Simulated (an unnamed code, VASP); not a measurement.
What PBE and G₀W₀+BSE@PBE cost for SrGaSnH

The system is a crystal of composition SrGaSnH. A run at the G₀W₀+BSE@PBE level (4 atoms, 3×3×2 k mesh) needed 6.2 min in VASP, with 1 MPI rank on an Intel Xeon 6975P-C (Granite Rapids).

Cell: 4 atoms, space group P3m1, edges of 4.483, 4.483 and 5.191 Å, angles of 90°, 90° and 120°, 22.59 Å³ per atom. Single points, run with VASP 6.6.1. Settings: no spin polarisation.

Method        Basis                                           k mesh  Gap (eV)  Lowest direct exciton (eV)  Pressure (GPa)  Largest force (eV/Å)  Wall time  Hardware                                                 Notes
PBE           PAW (Ga_d_GW, H_GW, Sn_d_GW, Sr_sv_GW), 500 eV  3×3×2   0.39      –                           –               0.119                 81 s       1 MPI rank, Intel Xeon Platinum 8488C (Sapphire Rapids)  also forces, stress and fields on a grid
r²SCAN        PAW (Ga_d, H, Sn_d, Sr_sv), 550 eV              5×5×4   0.76      –                           −1.2            0.166                 80 s       1 MPI rank, Intel Xeon                                   also forces and stress
G₀W₀@PBE      PAW (Ga_d_GW, H_GW, Sn_d_GW, Sr_sv_GW), 500 eV  3×3×2   0.93      –                           –               –                     7.5 min    1 MPI rank, Intel Xeon Platinum 8488C (Sapphire Rapids)  224 bands; screening to 100 eV; PRECFOCK = Fast
QSGW₀@LDA     PAW (Ga_d_GW, H_GW, Sn_d_GW, Sr_sv_GW), 450 eV  3×3×2   0.93      –                           –               –                     40 min     1 MPI rank, Intel Xeon 6975P-C (Granite Rapids)          323 bands; screening to 100 eV; 4 iterations; PRECFOCK = Fast
G₀W₀+BSE@PBE  PAW (Ga_d_GW, H_GW, Sn_d_GW, Sr_sv_GW), 450 eV  3×3×2   0.91      1.01                        –               –                     6.2 min    1 MPI rank, Intel Xeon 6975P-C (Granite Rapids)          288 bands; screening to 120 eV; BSE over 3 filled and 4 empty bands; PRECFOCK = Fast in GW

No ratio to PBE is drawn for the higher levels, since the runs differ in hardware or settings. The 0.93 eV of G₀W₀@PBE is a quasiparticle gap; its starting point has 0.39 eV. The exciton of G₀W₀+BSE@PBE is to be compared with that run's direct quasiparticle gap of 1.01 eV. The time of r²SCAN includes a first step with PBE, which took 20 s. Of the 6.2 min for G₀W₀+BSE@PBE, the GW step itself took 4.7 min and the BSE step took 3.8 s.

Another cell: 4 atoms, space group P3m1, edges of 4.449, 4.449 and 5.150 Å, angles of 90°, 90° and 120°, 22.07 Å³ per atom. Single points, computed with the unnamed code. Settings: no spin polarisation.

Method    Basis        k mesh  Gap (eV)  Pressure (GPa)  Largest force (eV/Å)  Notes
PBE       PAW, 420 eV  6×6×6   0.49      1.2             0.179                 also forces, stress and bands on a path
r²SCAN    PAW, 500 eV  6×6×4   0.76      0.0             0.004                 also forces, stress and fields on a grid
PBE0      PAW, 420 eV  6×6×4   1.48      0.1             0.080                 also forces, stress and bands on a path
G₀W₀@PBE  PAW, 420 eV  6×6×4   0.83      –               –                     263 empty bands; screening to 120 eV; contour deformation

No ratio to PBE is drawn for r²SCAN, PBE0 or G₀W₀@PBE, since the runs differ in hardware or settings. The 0.83 eV of G₀W₀@PBE is a quasiparticle gap; its starting point has 0.49 eV.

Starting cell: 4 atoms, space group P3m1, edges of 4.483, 4.483 and 5.191 Å, angles of 90°, 90° and 120°, 22.59 Å³ per atom. Relaxation of cell and atoms, computed with VASP 6.6.1. Settings: plane waves to 550 eV with PAW (Ga_d, H, Sn_d, Sr_sv); an 8×8×6 k mesh; no spin polarisation. r²SCAN took 30 min with 1 MPI rank on an Intel Xeon. Result: relaxed volume 22.14 Å³/atom, gap 0.75 eV.

The time of r²SCAN includes a first relaxation with PBE, which took 3.5 min.

Each step of the G₀W₀+BSE@PBE run was launched with:
    mpirun -np 1 vasp_std > vasp.out

Each time is the wall time of a single run on a host shared with other jobs, which makes it rough. Gaps are read on the k mesh, which can miss the band edges. The results hold for the settings shown, and need not be converged.
